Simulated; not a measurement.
How long does CCSD(T) take for CH6Si2?

CH6Si2 has 9 atoms, and is taken here with a charge of +1 and with spin multiplicity 2. A run at the CCSD(T)/def2-TZVPP level (199 basis functions) finished in 6.3 min, on 2 threads of an AMD EPYC 7B13 (Zen 3). Every run below took under ten minutes.

Neighbour distances: Si–Si 2.25 Å, Si–C 1.90 Å, Si–H 1.48 Å, C–H 1.09 Å. Single points, run with an electronic-structure code. Settings: unrestricted. Each one ran with 2 threads of an AMD EPYC 7B13 (Zen 3).

Method     Basis                       Energy (hartree)  Correlation energy (hartree)  Wall time  Notes
PBE-D4     def2-TZVPP (199 functions)  −620.01111        –                             4.3 s
r²SCAN-D4  def2-TZVPP (199 functions)  −620.29010        –                             8.5 s
B3LYP-D4   def2-TZVPP (199 functions)  −620.42060        –                             7.0 s
PBE0-D4    def2-TZVPP (199 functions)  −620.07558        –                             6.5 s
ωB97M-V    def2-TZVPP (199 functions)  −620.28393        –                             15 s
B2PLYP     def2-TZVPP (199 functions)  −620.07892        –                             12 s       11 frozen orbitals
MP2        def2-QZVPP (377 functions)  −619.35554        −0.41186                      41 s       11 frozen orbitals
CCSD(T)    def2-TZVPP (199 functions)  −619.37459        −0.45095                      6.3 min    11 frozen orbitals

No ratio to PBE-D4/def2-TZVPP is drawn for the higher levels, because of different settings or searches for a lower state.

The CCSD(T)/def2-TZVPP run was launched with:
    dft run in.yaml --threads 2 --pin off --events-out ev --progress --plain --max-ram 4352MiB

Each time is the wall time of a single run on a shared host, where other jobs can slow it. The times of the program are those of a development build of December 2026. Unless noted, its times include a search for a lower state from other starts. The results hold for the settings shown, and need not be converged.
